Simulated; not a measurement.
# What r²SCAN and CCSD(T) cost for C4H6GeOSe

C4H6GeOSe (SMILES Oc1c[se]c[c]1[GeH3]) has 13 atoms, and is taken here as neutral and with spin multiplicity 1. A run at the CCSD(T)/def2-SVP level (164 basis functions) finished in 4.8 min, on 2 threads of an AMD EPYC (Zen 3). Every run below took under five minutes.

Neighbour distances include: C–Se 1.87 Å, Ge–C 1.95 Å, C–O 1.36 Å, C–C 1.37 to 1.45 Å. Single points, computed with an electronic-structure code. Each run used 2 threads of an AMD EPYC (Zen 3).
- MP2 (def2-TZVPP, 335 functions; 23 frozen orbitals): 55 s; energy −4706.49257 hartree, correlation energy −1.41123 hartree
- CCSD(T) (def2-SVP, 164 functions; 23 frozen orbitals): 4.8 min; energy −4705.50951 hartree, correlation energy −1.25425 hartree

No cost ratio is given, since the runs differ in settings.

Another geometry was used too. Neighbour distances include: C–Se 1.85 Å, Ge–C 1.94 Å, C–O 1.36 Å, C–C 1.36 to 1.43 Å. Single point, run with an electronic-structure code. Settings: def2-SVP (164 functions); no search from other starts. r²SCAN-D4 took 7.5 s on 2 threads of an AMD EPYC (Zen 3). Result: energy −4708.92130 hartree, HOMO–LUMO gap 4.03 eV.

The CCSD(T)/def2-SVP run was launched with `dft run input.yaml --threads 2 --pin off --max-ram 5220MiB --events-out events.jsonl --progress --plain --runs-dir runs`.

Each time is the wall time of a single run on a shared host, where other jobs can slow it. The program was a development build of December 2026, and later builds may differ in speed. Unless noted, its times include a search for a lower state from other starts. The results hold for the settings shown, and need not be converged.
